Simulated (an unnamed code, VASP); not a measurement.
# How long does r²SCAN take for W2SeS3?

The system is a crystal of composition W2SeS3. A relaxation of cell and atoms at the r²SCAN+rVV10 level (6 atoms, 8×8×8 k mesh) took 6.3 min in the unnamed code, on 2 threads of an Arm Neoverse V1.

Starting cell: 6 atoms, space group Imm2, edges of 6.129 Å, angles of 150.4°, 87.3° and 100.3°, 18.21 Å³ per atom. Relaxation of cell and atoms, computed with the unnamed code. Settings: plane waves to 500 eV with PAW; an 8×8×8 k mesh; no spin polarisation. r²SCAN+rVV10 took 6.3 min on 2 threads of an Arm Neoverse V1. Result: relaxed volume 18.76 Å³/atom, no gap.

The cell is the same as at the start above. Single point with forces, stress and fields on a grid, computed with VASP 6.6.1. Settings: plane waves to 500 eV with PAW (S, Se, W_sv); a 6×6×6 k mesh; no spin polarisation; PBEsol. Result: no gap, pressure 0.2 GPa, largest force 0.023 eV/Å.

The r²SCAN+rVV10 run was launched with `dft run input.yaml --threads 2 --pin off --max-ram 2211MiB --backend cpu --events-out ev --progress --plain --runs-dir out`.

Each time is the wall time of a single run on a shared host, where other jobs can slow it. The times of the unnamed code are those of a development build of December 2026. The results hold for the settings shown, and need not be converged.
